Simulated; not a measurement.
# CuGa63P64: results and run times by method

The system is a supercell of composition CuGa63P64. A run at the HSE06 level (128 atoms, 1×1×1 shifted k mesh) needed 5.9 min, on one NVIDIA H100 GPU and 4 threads of an AMD EPYC 7R13 (Zen 3), building on an earlier run.

Cell: 128 atoms, edges of 15.420 Å, angles of 60°, 20.25 Å³ per atom. Single points with forces, run with an electronic-structure code. Settings: spin-polarised; total moment held. Hardware for each run: one NVIDIA H100 GPU and 4 threads of an AMD EPYC 7R13 (Zen 3).

| Method | Basis | k mesh | Gap (eV) | Largest force (eV/Å) | Net moment (μB) | Wall time | Notes |
| --- | --- | --- | --- | --- | --- | --- | --- |
| PBE | PAW (an earlier set), 420 eV | 2×2×2 shifted | none | 0.301 | 2.00 | 1.8 min | started from an earlier run; also populations, field gradients and analysis of states |
| r²SCAN | PAW (an earlier set), 500 eV | 2×2×2 shifted | none | 0.313 | 2.00 | 46 s |  |
| HSE06 | PAW (an earlier set), 420 eV | 1×1×1 shifted | – | 0.273 | – | 5.9 min | started from an earlier run; also populations, field gradients and analysis of states |

No ratio to PBE is drawn for r²SCAN or HSE06, since the runs differ in settings. At one k point in this cell, the results of HSE06 may be off.

Times are wall-clock times, each measured once on a host shared with other jobs, which makes it rough. Other jobs may have used the GPU too. The times of the program are those of a development build of December 2026. With spin, its times can include a search for a lower state. The results hold for the settings shown, and need not be converged.
